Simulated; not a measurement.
# How long does B2GP-PLYP take for C2H6OSn?

C2H6OSn (SMILES C[O][Sn][CH3]) has 10 atoms, and is taken here as neutral and with spin multiplicity 3, which need not be its ground state. A run at the B2GP-PLYP/def2-TZVPP level (227 basis functions) took 38 s, on 2 threads of an AMD EPYC 7R13 (Zen 3).

Neighbour distances: Sn–O 1.98 Å, Sn–C 2.20 Å, C–O 1.40 Å, C–H 1.09 to 1.10 Å. Single point with forces, computed with an electronic-structure code. Settings: def2-TZVPP (227 functions); unrestricted; core potential. B2GP-PLYP (7 frozen orbitals) took 38 s on 2 threads of an AMD EPYC 7R13 (Zen 3). Result: energy −368.90912 hartree.

Another geometry was used too. Neighbour distances: Sn–O 2.47 Å, C–O 1.75 Å. No bond of normal length joins its 8 pieces, which come within 1.37 Å. The geometry need not be a minimum. Single point with forces, run with an electronic-structure code. Settings: def2-SVPD (143 functions); unrestricted; core potential. CAM-B3LYP-D3(BJ)-ATM took 16 s on 2 threads of an AMD EPYC 7R13 (Zen 3). Result: energy −368.79566 hartree, dipole 5.10 D.

The B2GP-PLYP/def2-TZVPP run was launched with `dft run in.yaml --threads 2 --pin off --events-out ev --progress --plain --max-ram 22528MiB --backend cpu`.

Each time is the wall time of a single run on a shared host, where other jobs can slow it. The times of the program are those of a development build of December 2026. Unless noted, its times include a search for a lower state from other starts. The results hold for the settings shown, and need not be converged.
